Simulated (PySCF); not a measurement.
# C5H4NO at 4 levels of theory: results, times and hardware

C5H4NO (SMILES O=C1C=CC=C[N]1) has 11 atoms, and is taken here as neutral and with spin multiplicity 2. A run at the PBE0-D3(BJ)/def2-TZVP level (241 basis functions) needed 23 s in PySCF, on 1 thread of an Intel Xeon Platinum 8581C (Emerald Rapids).

Neighbour distances: C–O 1.24 Å, C–N 1.30 to 1.39 Å, C–C 1.38 to 1.45 Å, C–H 1.09 to 1.10 Å. Single points, run with PySCF 2.14.0 (with in-house routines). Settings: def2-TZVP (241 functions); unrestricted; density fitting. Each one ran with 1 thread of an Intel Xeon Platinum 8581C (Emerald Rapids).

| Method | Energy (hartree) | Dipole (D) | Wall time |
| --- | --- | --- | --- |
| LDA | −320.25771 | 5.36 | 24 s |
| PBE-D3(BJ) | −322.61248 | 5.17 | 29 s |
| BHandHLYP | −322.79756 | 5.36 | 26 s |
| PBE0-D3(BJ) | −322.62021 | 5.29 | 23 s |

At the same numerical settings on the same kind of machine, PBE0-D3(BJ) took about 0.80 times as long as PBE-D3(BJ). A ratio under one can come from fewer iterations or a quieter host.

Times are wall-clock times, each measured once on a host shared with other jobs, which makes it rough. Results belong to these settings; their convergence is not shown here.
